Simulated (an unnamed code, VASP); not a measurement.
# NbGeSi: results and run times by method

The system is a crystal of composition NbGeSi. A run at the r²SCAN level (9 atoms, 5×5×3 k mesh) needed 18 min in VASP, with 1 MPI rank on an AMD EPYC 7R13 (Zen 3).

Cell: 9 atoms, space group P3_212, edges of 4.896, 4.896 and 6.663 Å, angles of 90°, 90° and 120°, 15.37 Å³ per atom. Single point with forces, stress and fields on a grid, run with VASP 6.6.1. Settings: plane waves to 550 eV with PAW (Ge_d, Nb_sv, Si); a 5×5×3 k mesh; no spin polarisation. r²SCAN took 18 min with 1 MPI rank on an AMD EPYC 7R13 (Zen 3). Result: no gap, pressure −0.2 GPa.

The time of r²SCAN includes a first step with PBE, which took 4.3 min.

Another cell: 9 atoms, space group P3_212, edges of 4.916, 4.916 and 6.724 Å, angles of 90°, 90° and 120°, 15.64 Å³ per atom. Single point with forces, stress, Bader charges and fields on a grid, run with the unnamed code. Settings: plane waves to 420 eV with PAW; a 9×9×6 k mesh; no spin polarisation. LDA result: no gap, pressure −8.3 GPa, largest force 0.026 eV/Å.

Each step of the r²SCAN run was launched with `mpirun -np 1 vasp_std > vasp.out`.

Each time is the wall time of a single run on a shared host, where other jobs can slow it. Results belong to these settings; their convergence is not shown here.
